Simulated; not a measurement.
Timings for CH3GaO: B2GP-PLYP and PBE0

CH3GaO has 6 atoms, and is taken here with a charge of −1 and with spin multiplicity 2. A run at the PBE0/def2-TZVPD level (158 basis functions) finished in 9.0 s, on 1 thread of an Intel Xeon at 2.5 GHz (Skylake/Cascade Lake). Every run below took under five minutes.

Neighbour distances: Ga–O 1.81 Å, C–O 1.39 Å, C–H 1.12 Å. Single point, computed with an electronic-structure code. Settings: def2-TZVPD (158 functions); unrestricted; no search from other starts. PBE0 took 9.0 s on 1 thread of an Intel Xeon at 2.5 GHz (Skylake/Cascade Lake). Result: energy −2039.64883 hartree.

Another geometry was used too. Neighbour distances: Ga–O 1.78 Å, C–O 1.39 Å, C–H 1.10 Å. Single point, run with an electronic-structure code. Settings: STO-3G (31 functions); unrestricted. B2GP-PLYP (11 frozen orbitals) took 2.6 min on 2 threads of an AMD EPYC 7R32. Result: energy −2015.06472 hartree.

⟨S²⟩ of the unrestricted determinant reaches 1.76, against 0.75 for a pure spin state.

The PBE0/def2-TZVPD run was launched with:
    dft run input.yaml --threads 1 --pin off --max-ram 2610MiB --events-out events.jsonl --progress --plain --runs-dir runs

Each time is the wall time of a single run on a host shared with other jobs, which makes it rough. The times of the program are those of a development build of December 2026. Unless noted, its times include a search for a lower state from other starts. Results belong to these settings; their convergence is not shown here.
